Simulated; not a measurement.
# Timings for Zr2P2: PBE, CCSD(T) and more

Zr2P2 has 4 atoms, and is taken here as neutral and with spin multiplicity 1. A run at the CCSD(T)/def2-TZVPP level (196 basis functions) finished in 1.7 min, on 4 threads of an Arm Neoverse V2, building on an earlier run.

Neighbour distances: Zr–Zr 2.63 Å, Zr–P 2.49 Å, P–P 2.32 Å. Single points, run with an electronic-structure code. Settings: no search from other starts; core potential; started from an earlier run. Each one ran with 4 threads of an Arm Neoverse V2.
- LDA (def2-TZVP, 154 functions): 1.1 s; energy −774.10164 hartree, HOMO–LUMO gap 0.10 eV
- PBE-D4 (def2-TZVP, 154 functions; also forces): 2.7 s; energy −776.53574 hartree, HOMO–LUMO gap 0.17 eV, dipole 3.86 D
- r²SCAN-D4 (def2-TZVP, 154 functions): 5.5 s; energy −776.78536 hartree, HOMO–LUMO gap 0.37 eV
- PBE0-D4 (def2-TZVP, 154 functions): 9.0 s; energy −776.51659 hartree, HOMO–LUMO gap 1.82 eV
- r²SCAN0-D4 (def2-TZVP, 154 functions): 6.0 s; energy −776.68804 hartree, HOMO–LUMO gap 1.93 eV
- CCSD(T) (def2-TZVPP, 196 functions; 10 frozen orbitals): 1.7 min; energy −775.55093 hartree, correlation energy −1.09650 hartree

No ratio to PBE-D4/def2-TZVP is drawn for the higher levels, since the runs differ in settings.

The CCSD(T)/def2-TZVPP run was launched with `dft run in.yaml --threads 4 --pin off --events-out ev --progress --plain --max-ram 3916MiB`.

Each time is the wall time of a single run on a shared host, where other jobs can slow it. The times of the program are those of a development build of December 2026. Results belong to these settings; their convergence is not shown here.
